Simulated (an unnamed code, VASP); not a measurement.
TlAsF6: PBEsol and r²SCAN

The system is a crystal of composition TlAsF6. A relaxation of cell and atoms at the r²SCAN+rVV10 level (8 atoms, 8×4×4 k mesh) finished in 3.0 min in the unnamed code, on 4 threads of an Arm Neoverse V2.

Starting cell: 8 atoms, space group Amm2, edges of 3.272, 6.444 and 6.444 Å, angles of 62.1°, 90° and 90°, 15.01 Å³ per atom. Relaxation of cell and atoms, run with the unnamed code. Further output: fields on a grid. Settings: plane waves to 500 eV with PAW; an 8×4×4 k mesh; no spin polarisation. r²SCAN+rVV10 took 3.0 min on 4 threads of an Arm Neoverse V2. Result: relaxed volume 12.76 Å³/atom, gap 2.59 eV.

The cell is the same as at the start above. Single point with forces and stress, computed with VASP 6.6.1. Settings: plane waves to 600 eV with PAW (As, F, Tl_d); a 6×4×4 k mesh; no spin polarisation; PBEsol. Result: gap 2.38 eV, pressure −0.1 GPa, largest force 0.053 eV/Å.

The r²SCAN+rVV10 run was launched with:
    dft run input.yaml --threads 4 --pin off --max-ram 4608MiB --backend cpu --events-out ev --progress --plain --runs-dir out

Times are wall-clock times, each measured once on a host shared with other jobs, which makes it rough. The unnamed code was a development build of December 2026, and later builds may differ in speed. Gaps are read on the k mesh, which can miss the band edges. The results hold for the settings shown, and need not be converged.
